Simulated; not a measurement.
CH5AlOSi at 2 levels of theory: results, times and hardware

CH5AlOSi has 9 atoms, and is taken here with a charge of +1 and with spin multiplicity 2. A run at the B3LYP-D3(BJ)-ATM/6-31++G** level (110 basis functions) needed 6.5 s, on 2 threads of an Intel Xeon Platinum 8488C (Sapphire Rapids). Every run below took under ten seconds.

Neighbour distances include: Al–Si 2.30 Å, Si–O 1.89 Å, Si–C 1.88 Å, Al–C 2.02 Å. No bond of normal length joins CH4AlOSi and H, which come within 1.35 Å. The geometry need not be a minimum. Single point, computed with an electronic-structure code. Settings: 6-31++G** (110 functions); restricted open-shell. B3LYP-D3(BJ)-ATM took 6.5 s on 2 threads of an Intel Xeon Platinum 8488C (Sapphire Rapids). Result: energy −647.80321 hartree.

Another geometry was used too. Neighbour distances include: Al–Si 2.40 Å, Si–O 1.69 Å, Si–C 1.98 Å, Al–C 2.14 Å. No bond of normal length joins CH4AlOSi and H, which come within 1.37 Å. The geometry need not be a minimum. Single point with forces, computed with an electronic-structure code. Settings: STO-3G (33 functions); unrestricted. PBE0-DH (12 frozen orbitals) took 3.5 s on 2 threads of an Intel Xeon Platinum 8488C (Sapphire Rapids). Result: energy −639.64441 hartree.

The B3LYP-D3(BJ)-ATM/6-31++G** run was launched with:
    dft run in.yaml --threads 2 --pin off --events-out ev --progress --plain --max-ram 4352MiB

Times are wall-clock times, each measured once on a host shared with other jobs, which makes it rough. The program was a development build of December 2026, and later builds may differ in speed. Unless noted, its times include a search for a lower state from other starts. The results hold for the settings shown, and need not be converged.
